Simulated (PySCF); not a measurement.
# How long does PBE0 take for CH9BOP2Si?

CH9BOP2Si (SMILES C[SiH2]PB(O)P) has 15 atoms, and is taken here as neutral and with spin multiplicity 1. A TDDFT calculation at the PBE0/def2-SVPD level (207 basis functions) took 27 s in PySCF, on 1 thread of an Arm Neoverse V2.

Neighbour distances include: Si–P 2.24 Å, Si–C 1.90 Å, B–P 1.90 to 1.92 Å, B–O 1.33 Å. TDDFT calculations with polarisability, run with PySCF 2.14.0 (with in-house routines). Settings: density fitting. Each one ran with 1 thread of an Arm Neoverse V2.

| Method | Basis | Lowest singlet excitation (eV) | HOMO–LUMO gap (eV) | Wall time | Notes |
| --- | --- | --- | --- | --- | --- |
| HCTH407 | 6-311+G(2d,p) (240 functions) | 4.65 | 4.41 | 20 s | 3 singlets and 2 triplets; Tamm–Dancoff; continuum solvent, chloroform |
| OLYP | pcSseg-0 (84 functions) | 4.91 | 4.54 | 8.2 s | 1 singlet and 5 triplets; Tamm–Dancoff |
| PBE0 | def2-SVPD (207 functions) | 4.92 | 6.21 | 27 s | 6 singlets and 2 triplets |

No ratio to HCTH407/6-311+G(2d,p) is drawn for PBE0/def2-SVPD, since the runs differ in settings.

Times are wall-clock times, each measured once on a shared host, where other jobs can slow it. The results hold for the settings shown, and need not be converged.
